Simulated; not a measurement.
# How long does PBE0 take for NaLi2?

NaLi2 has 3 atoms, and is taken here with a charge of −1 and with spin multiplicity 3, which need not be its ground state. A run at the PBE0/def2-TZVPD level (69 basis functions) finished in 0.90 s, on 4 threads of an Arm Neoverse V2.

Neighbour distances: Na–Li 3.07 to 3.63 Å, Li–Li 2.77 Å. Single points, run with an electronic-structure code. Settings: def2-TZVPD (69 functions); unrestricted; no search from other starts. Each one ran with 4 threads of an Arm Neoverse V2.
- PBE (started from an earlier run): 0.65 s; energy −177.15982 hartree
- r²SCAN (started from an earlier run): 1.8 s; energy −177.27552 hartree
- PBE0: 0.90 s; energy −177.18121 hartree

No ratio to PBE is drawn for r²SCAN or PBE0, because of different settings or a start from an earlier run. The highest filled level lies above zero in at least one run, where the extra charge is then held only by the finite basis.

The PBE0 run was launched with `dft run in.yaml --threads 4 --pin off --events-out ev --progress --plain --max-ram 3916MiB`.

Times are wall-clock times, each measured once on a shared host, where other jobs can slow it. The program was a development build of December 2026, and later builds may differ in speed. The results hold for the settings shown, and need not be converged.
